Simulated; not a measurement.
# How long does CCSD(T) take for GaGeNH5?

GaGeNH5 (SMILES [NH2][GaH][GeH2]) has 8 atoms, and is taken here as neutral and with spin multiplicity 2. A run at the CCSD(T)/def2-SVP level (103 basis functions) finished in 25 s, on 2 threads of an Intel Xeon Platinum 8488C (Sapphire Rapids). Every run below took under a minute.

Neighbour distances include: Ga–Ge 2.42 Å, Ga–N 1.82 Å, Ge–H 1.55 Å, Ga–H 1.57 Å. Single points, computed with an electronic-structure code. Settings: unrestricted. Hardware for each run: 2 threads of an Intel Xeon Platinum 8488C (Sapphire Rapids).
- PBE0 (def2-TZVPD, 190 functions; also forces): 9.6 s; energy −4059.04747 hartree, dipole 1.06 D
- MP2 (def2-TZVPP, 197 functions; 19 frozen orbitals): 7.5 s; energy −4056.68789 hartree, correlation energy −0.68809 hartree
- CCSD(T) (def2-SVP, 103 functions; 19 frozen orbitals): 25 s; energy −4056.05817 hartree, correlation energy −0.64097 hartree

No ratio to PBE0/def2-TZVPD is drawn for MP2/def2-TZVPP or CCSD(T)/def2-SVP, since the runs differ in settings.

Another geometry was used too. Neighbour distances include: Ga–Ge 2.48 Å, Ga–N 1.86 Å, Ge–H 1.59 Å, Ga–H 1.63 Å. Single point, run with an electronic-structure code. Settings: def2-SVP (103 functions); unrestricted; no search from other starts. r²SCAN-D4 took 2.7 s on 2 threads of an Intel Xeon Platinum 8488C (Sapphire Rapids). Result: energy −4058.98056 hartree.

The CCSD(T)/def2-SVP run was launched with `dft run input.yaml --threads 2 --pin off --max-ram 4350MiB --events-out events.jsonl --progress --plain --runs-dir runs`.

Times are wall-clock times, each measured once on a shared host, where other jobs can slow it. The times of the program are those of a development build of December 2026. Unless noted, its times include a search for a lower state from other starts. The results hold for the settings shown, and need not be converged.
